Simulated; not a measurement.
The cost of calculations on C7H5PS

C7H5PS (SMILES C#Cc1cccc(S)p1) has 14 atoms, and is taken here as neutral and with spin multiplicity 1. A run at the CCSD(T)/def2-SVP level (159 basis functions) finished in 1.9 min, on 2 threads of an Arm Neoverse V1. Every run below took under five minutes.

Neighbour distances include: C–S 1.78 Å, C–P 1.76 to 1.77 Å, C–C 1.21 to 1.43 Å, S–H 1.35 Å. Single points, run with an electronic-structure code. Each run used 2 threads of an Arm Neoverse V1.

Method   Basis                       Energy (hartree)  Correlation energy (hartree)  Wall time  Notes
MP2      def2-TZVPP (371 functions)  −1007.69225       −1.40692                      37 s       17 frozen orbitals
CCSD(T)  def2-SVP (159 functions)    −1006.98814       −1.25307                      1.9 min    17 frozen orbitals

No cost ratio is given, since the runs differ in settings.

Another geometry was used too. Neighbour distances include: C–S 1.77 Å, C–P 1.75 Å, C–C 1.20 to 1.41 Å, S–H 1.33 Å. Single point, computed with an electronic-structure code. Settings: def2-SVP (159 functions); no search from other starts. r²SCAN-D4 took 5.7 s on 2 threads of an Arm Neoverse V1. Result: energy −1008.58193 hartree, HOMO–LUMO gap 3.12 eV.

The CCSD(T)/def2-SVP run was launched with:
    dft run input.yaml --threads 2 --pin off --max-ram 5220MiB --events-out events.jsonl --progress --plain --runs-dir runs

Each time is the wall time of a single run on a host shared with other jobs, which makes it rough. The times of the program are those of a development build of December 2026. Unless noted, its times include a search for a lower state from other starts. The results hold for the settings shown, and need not be converged.
